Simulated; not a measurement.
# What HF and r²SCAN cost for C5H5BBrN

C5H5BBrN (SMILES Bc1ncccc1Br) has 13 atoms, and is taken here as neutral and with spin multiplicity 1. A run at the r²SCAN-D4/def2-SVP level (155 basis functions) needed 7.5 s, on 2 threads of an Intel Xeon at 2.5 GHz (Skylake/Cascade Lake).

Neighbour distances include: C–Br 1.90 Å, C–N 1.31 to 1.34 Å, C–C 1.38 to 1.41 Å, B–C 1.56 Å. Single points, run with an electronic-structure code. Each run used 2 threads of an Intel Xeon at 2.5 GHz (Skylake/Cascade Lake).
- r²SCAN-D4 (def2-SVP, 155 functions; no search from other starts): 7.5 s; energy −2846.58142 hartree, HOMO–LUMO gap 2.98 eV
- HF (STO-3G, 58 functions): 1.4 s; energy −2812.67564 hartree

No ratio is drawn from the two times, since the runs differ in settings.

The r²SCAN-D4/def2-SVP run was launched with `dft run input.yaml --threads 2 --pin off --max-ram 5220MiB --events-out events.jsonl --progress --plain --runs-dir runs`.

Each time is the wall time of a single run on a host shared with other jobs, which makes it rough. The program was a development build of December 2026, and later builds may differ in speed. Unless noted, its times include a search for a lower state from other starts. Results belong to these settings; their convergence is not shown here.
